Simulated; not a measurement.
# How long does CCSD(T) take for SiH3SO?

SiH3SO has 6 atoms, and is taken here with a charge of −1 and with spin multiplicity 1. A run at the CCSD(T)/def2-TZVPPD level (190 basis functions) took 46 s, on 2 threads of an Arm Neoverse V2. Every run below took under a minute.

Neighbour distances: Si–S 2.35 Å, Si–O 1.55 Å, S–H 1.34 Å, H–H 0.75 Å. No bond of normal length joins SiHSO and H2, which come within 2.96 Å. Single points, run with an electronic-structure code. Settings: def2-TZVPPD (190 functions). Each one ran with 2 threads of an Arm Neoverse V2.
- PBE-D4: 1.9 s; energy −764.44824 hartree
- r²SCAN-D4: 4.5 s; energy −764.74832 hartree
- B3LYP-D4: 3.4 s; energy −764.89496 hartree
- PBE0-D4: 3.2 s; energy −764.49568 hartree, HOMO–LUMO gap 4.67 eV
- ωB97M-V: 10 s; energy −764.77268 hartree
- CCSD(T) (11 frozen orbitals): 46 s; energy −763.79589 hartree, correlation energy −0.63007 hartree

On like hardware and at like settings, r²SCAN-D4 took about 2.3 times as long as PBE-D4, ωB97M-V about 5.3 times and CCSD(T) about 24 times.

The CCSD(T) run was launched with `dft run in.yaml --threads 2 --pin off --events-out ev --progress --plain --max-ram 4352MiB`.

Times are wall-clock times, each measured once on a host shared with other jobs, which makes it rough. The program was a development build of December 2026, and later builds may differ in speed. Unless noted, its times include a search for a lower state from other starts. The results hold for the settings shown, and need not be converged.
